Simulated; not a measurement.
How long does CCSD(T) take for C2H2ClFGaN?

C2H2ClFGaN has 8 atoms, and is taken here as neutral and with spin multiplicity 1. A run at the CCSD(T)/def2-TZVPP level (242 basis functions) took 4.7 min, on 4 threads of an Arm Neoverse V1. Every run below took under five minutes.

Neighbour distances include: Ga–Cl 2.11 Å, Ga–N 1.92 Å, Ga–C 1.94 to 2.32 Å, C–F 1.33 Å. Single points, run with an electronic-structure code. Each one ran with 4 threads of an Arm Neoverse V1.

Method      Basis                       Energy (hartree)  Correlation energy (hartree)  HOMO–LUMO gap (eV)  Dipole (D)  Wall time  Notes
LDA         def2-TZVPP (242 functions)  −2610.89868       –                             2.54                –           1.6 s
revPBE-D4   def2-TZVPP (242 functions)  −2616.90299       –                             2.68                –           2.6 s
B97M-V      def2-TZVPP (242 functions)  −2616.64372       –                             3.01                –           12 s
r²SCAN-D4   def2-TZVPP (242 functions)  −2617.02285       –                             3.03                1.49        6.5 s      also forces
HSE06-D4    def2-TZVPP (242 functions)  −2616.51056       –                             3.87                –           4.4 s
PBE0-D4     def2-TZVPP (242 functions)  −2616.52934       –                             4.64                –           4.1 s
r²SCAN0-D4  def2-TZVPP (242 functions)  −2616.95915       –                             4.89                –           7.0 s
B2PLYP      def2-TZVPP (242 functions)  −2616.52002       –                             –                   –           7.5 s      18 frozen orbitals
MP2         def2-QZVPP (447 functions)  −2615.19185       −1.49050                      –                   –           27 s       18 frozen orbitals
RPA@PBE     def2-TZVPP (242 functions)  −2615.34684       −1.80051                      –                   –           6.5 s      18 frozen orbitals
CCSD(T)     def2-TZVPP (242 functions)  −2614.87559       −1.23686                      –                   –           4.7 min    18 frozen orbitals

With matching settings and hardware, B2PLYP/def2-TZVPP took about 4.8 times as long as LDA/def2-TZVPP, RPA@PBE/def2-TZVPP about 4.2 times and CCSD(T)/def2-TZVPP about 180 times. No ratio to LDA/def2-TZVPP is drawn for r²SCAN-D4/def2-TZVPP or MP2/def2-QZVPP, since the runs differ in settings.

The CCSD(T)/def2-TZVPP run was launched with:
    dft run in.yaml --threads 4 --pin off --events-out ev --progress --plain --max-ram 10444MiB

Times are wall-clock times, each measured once on a shared host, where other jobs can slow it. The program was a development build of December 2026, and later builds may differ in speed. Unless noted, its times include a search for a lower state from other starts. Results belong to these settings; their convergence is not shown here.
